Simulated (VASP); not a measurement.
Li27H26O at 2 levels of theory: results, times and hardware

The system is a supercell of composition Li27H26O with a charge of −1 per cell. A run at the r²SCAN level (54 atoms, 3×3×3 k mesh) took 6.1 min in VASP, on one NVIDIA H100 GPU and 1 MPI rank on an AMD EPYC 7R13 (Zen 3). Every run below took under ten minutes.

Cell: 54 atoms, edges of 8.522 Å, angles of 60°, 8.10 Å³ per atom. Single points with forces and stress, run with VASP 6.6.1. Settings: plane waves to 520 eV with PAW (H, Li_sv, O); a 3×3×3 k mesh; no spin polarisation. Each run used one NVIDIA H100 GPU and 1 MPI rank on an AMD EPYC 7R13 (Zen 3).

Method  Largest force (eV/Å)  Wall time  Notes
PBE     0.025                 2.3 min
r²SCAN  0.088                 6.1 min    also field gradients

No ratio is drawn from the two times, since the runs differ in settings. The time of r²SCAN includes a first step with PBE, which took 1.9 min. A busy host probably lengthened the runs of PBE and r²SCAN.

Each step of the r²SCAN run was launched with:
    mpirun -np 1 vasp_std > vasp.out

Times are wall-clock times, each measured once on a shared host, where other jobs can slow it. Other jobs may have used the GPU too. The results hold for the settings shown, and need not be converged.
